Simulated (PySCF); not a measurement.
The cost of calculations on C4H7O

C4H7O (SMILES [CH2]CCC=O) has 12 atoms, and is taken here as neutral and with spin multiplicity 2. A run at the PBE0-D3(BJ)/def2-TZVP level (197 basis functions) needed 15 s in PySCF, on 1 thread of an Arm Neoverse V1.

Neighbour distances: C–O 1.20 Å, C–C 1.48 to 1.53 Å, C–H 1.09 to 1.12 Å. Single points, run with PySCF 2.14.0 (with in-house routines). Settings: def2-TZVP (197 functions); unrestricted; density fitting. Each one ran with 1 thread of an Arm Neoverse V1.

Method       Energy (hartree)  Dipole (D)  Wall time
TPSS-D3(BJ)  −231.92270        2.97        50 s
B97-2        −231.78950        3.06        16 s
PBE0-D3(BJ)  −231.60698        3.08        15 s

No ratio to TPSS-D3(BJ) is drawn for B97-2 or PBE0-D3(BJ), since the runs differ in settings.

Times are wall-clock times, each measured once on a shared host, where other jobs can slow it. Results belong to these settings; their convergence is not shown here.
